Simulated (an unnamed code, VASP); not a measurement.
# Timings for KCoF6: PBE and r²SCAN

The system is a crystal of composition KCoF6. A run at the r²SCAN level (8 atoms, 4×4×4 k mesh) needed 3.7 min in VASP, with 1 MPI rank on an Intel Xeon.

Cell: 8 atoms, space group R-3, edges of 4.746 Å, angles of 97.6°, 12.98 Å³ per atom. Single point with forces and stress, run with VASP 6.6.1. Settings: plane waves to 660 eV with PAW (Co, F, K_sv); a 4×4×4 k mesh; no spin polarisation. r²SCAN took 3.7 min with 1 MPI rank on an Intel Xeon. Result: no gap, pressure 0.4 GPa, largest force 0.199 eV/Å.

The time of r²SCAN includes a first step with PBE, which took 71 s.

Another cell: 8 atoms, space group R-3, edges of 5.361, 5.361 and 5.713 Å, angles of 118°, 118° and 60°, 14.94 Å³ per atom. Single point with forces, stress, bands on a path, DOS, Bader charges, populations and fields on a grid, computed with the unnamed code. Settings: plane waves to 420 eV with PAW; a 4×4×4 k mesh; spin-polarised; symmetry off; started from an earlier run; PBE+U (U = 6.39 eV on Co). Result: no gap, pressure 5.8 GPa, largest force 3.024 eV/Å, net moment 5.94 μB.

The forces show that the atoms are well away from equilibrium.

Each step of the r²SCAN run was launched with `mpirun -np 1 vasp_std > vasp.out`.

Each time is the wall time of a single run on a shared host, where other jobs can slow it. Results belong to these settings; their convergence is not shown here.
